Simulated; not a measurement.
# BSi2H6Cl: results and run times by method

BSi2H6Cl has 10 atoms, and is taken here as neutral and with spin multiplicity 1. A run at the CCSD(T)/def2-SVP level (98 basis functions) took 4.2 s, on 2 threads of an Intel Xeon Platinum 8259CL (Cascade Lake). Every run below took under ten seconds.

Neighbour distances include: Si–Cl 2.07 Å, Si–Si 2.72 Å, B–Si 1.90 to 2.11 Å, Si–H 1.50 to 1.52 Å. Single points, run with an electronic-structure code. Each one ran with 2 threads of an Intel Xeon Platinum 8259CL (Cascade Lake).
- MP2 (def2-TZVPP, 241 functions; 16 frozen orbitals): 6.0 s; energy −1066.13166 hartree, correlation energy −0.56634 hartree
- CCSD(T) (def2-SVP, 98 functions; 16 frozen orbitals): 4.2 s; energy −1065.69036 hartree, correlation energy −0.51828 hartree

No ratio is drawn from the two times, since the runs differ in settings.

The CCSD(T)/def2-SVP run was launched with `dft run input.yaml --threads 2 --pin off --max-ram 4350MiB --events-out events.jsonl --progress --plain --runs-dir runs`.

Each time is the wall time of a single run on a shared host, where other jobs can slow it. The program was a development build of December 2026, and later builds may differ in speed. Unless noted, its times include a search for a lower state from other starts. Results belong to these settings; their convergence is not shown here.
